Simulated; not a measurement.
# What LDA and r²SCAN cost for Ti8Al23

The system is a supercell of composition Ti8Al23. A run at the r²SCAN level (31 atoms, 2×2×2 k mesh) took 22 s, on 4 threads of an Intel Xeon Platinum 8375C (Ice Lake). Every run below took under a minute.

Cell: 31 atoms, edges of 7.690, 7.690 and 8.624 Å, angles of 90°, 16.45 Å³ per atom. Single points with forces, computed with an electronic-structure code. Settings: a 2×2×2 k mesh; no spin polarisation. Hardware for each run: 4 threads of an Intel Xeon Platinum 8375C (Ice Lake).

| Method | Basis | Gap (eV) | Largest force (eV/Å) | Wall time |
| --- | --- | --- | --- | --- |
| LDA | PAW (an earlier set), 420 eV | none | 0.101 | 8.4 s |
| PBEsol | PAW (an earlier set), 420 eV | none | 0.053 | 9.1 s |
| r²SCAN | PAW (an earlier set), 500 eV | none | 0.121 | 22 s |

No ratio to LDA is drawn for r²SCAN, since the runs differ in settings.

The r²SCAN run was launched with `dft run input.yaml --threads 4 --pin off --max-ram 9420MiB --backend cpu --events-out ev --progress --plain --runs-dir out`.

Times are wall-clock times, each measured once on a shared host, where other jobs can slow it. The times of the program are those of a development build of December 2026. Results belong to these settings; their convergence is not shown here.
